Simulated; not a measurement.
# The cost of calculations on GaBH2O

GaBH2O has 5 atoms, and is taken here with a charge of −1 and with spin multiplicity 2. A run at the CAM-B3LYP-D3(BJ)/aug-cc-pVDZ level (100 basis functions) took 18 s, on 2 threads of an Intel Xeon Platinum 8488C (Sapphire Rapids). Every run below took under a minute.

Neighbour distances: Ga–O 1.82 Å, B–O 1.33 Å, B–H 1.21 Å. Single points, run with an electronic-structure code. Hardware for each run: 2 threads of an Intel Xeon Platinum 8488C (Sapphire Rapids).

| Method | Basis | Energy (hartree) | Wall time | Notes |
| --- | --- | --- | --- | --- |
| PBE | 6-31G (49 functions) | −2025.40116 | 2.4 s | unrestricted; also forces |
| CAM-B3LYP-D3(BJ) | aug-cc-pVDZ (100 functions) | −2026.25454 | 18 s | restricted open-shell |

No ratio is drawn from the two times, since the runs differ in settings.

The CAM-B3LYP-D3(BJ)/aug-cc-pVDZ run was launched with `dft run in.yaml --threads 2 --pin off --events-out ev --progress --plain --max-ram 4352MiB`.

Each time is the wall time of a single run on a host shared with other jobs, which makes it rough. The program was a development build of December 2026, and later builds may differ in speed. Unless noted, its times include a search for a lower state from other starts. Results belong to these settings; their convergence is not shown here.
